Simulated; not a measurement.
# Timings for CH3FMgN: HF and r²SCAN

CH3FMgN has 7 atoms, and is taken here with a charge of +1 and with spin multiplicity 3, which need not be its ground state. A run at the r²SCAN-D4/def2-SVP level (75 basis functions) took 3.3 s, on 1 thread of an Arm Neoverse V2. Every run below took under ten seconds.

Neighbour distances: Mg–F 1.80 Å, C–N 1.23 Å, N–H 1.03 to 1.08 Å, C–H 1.08 Å. No bond of normal length joins CH3N and MgF, which come within 1.53 Å. Single points, run with an electronic-structure code. Settings: unrestricted. Hardware for each run: 1 thread of an Arm Neoverse V2.
- r²SCAN-D4 (def2-SVP, 75 functions; no search from other starts): 3.3 s; energy −393.94633 hartree
- HF (STO-3G, 27 functions): 0.16 s; energy −387.76053 hartree

No ratio is drawn from the two times, since the runs differ in settings.

The r²SCAN-D4/def2-SVP run was launched with `dft run input.yaml --threads 1 --pin off --max-ram 2610MiB --events-out events.jsonl --progress --plain --runs-dir runs`.

Times are wall-clock times, each measured once on a host shared with other jobs, which makes it rough. The times of the program are those of a development build of December 2026. Unless noted, its times include a search for a lower state from other starts. Results belong to these settings; their convergence is not shown here.
